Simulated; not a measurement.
# The cost of calculations on B2H3Br

B2H3Br has 6 atoms, and is taken here as neutral and with spin multiplicity 1. A run at the CCSD(T)/def2-TZVPP level (152 basis functions) needed 35 s, on 2 threads of an Intel Xeon Platinum 8259CL (Cascade Lake). Every run below took under a minute.

Neighbour distances: B–Br 2.20 Å, B–B 1.50 Å, Br–H 1.50 Å, B–H 1.18 Å. Single points, run with an electronic-structure code. Settings: def2-TZVPP (152 functions). Hardware for each run: 2 threads of an Intel Xeon Platinum 8259CL (Cascade Lake).

| Method | Energy (hartree) | Correlation energy (hartree) | HOMO–LUMO gap (eV) | Wall time | Notes |
| --- | --- | --- | --- | --- | --- |
| PBE-D4 | −2625.06224 | – | – | 2.1 s |  |
| r²SCAN-D4 | −2625.47887 | – | – | 3.2 s |  |
| B3LYP-D4 | −2625.57541 | – | – | 3.0 s |  |
| PBE0-D4 | −2625.15889 | – | 4.10 | 3.0 s |  |
| ωB97M-V | −2625.34693 | – | – | 9.5 s |  |
| CCSD(T) | −2623.93342 | −0.55351 | – | 35 s | 11 frozen orbitals |

With matching settings and hardware, r²SCAN-D4 took about 1.5 times as long as PBE-D4, ωB97M-V about 4.6 times and CCSD(T) about 17 times.

The CCSD(T) run was launched with `dft run in.yaml --threads 2 --pin off --events-out ev --progress --plain --max-ram 4352MiB`.

Times are wall-clock times, each measured once on a shared host, where other jobs can slow it. The program was a development build of December 2026, and later builds may differ in speed. Unless noted, its times include a search for a lower state from other starts. The results hold for the settings shown, and need not be converged.
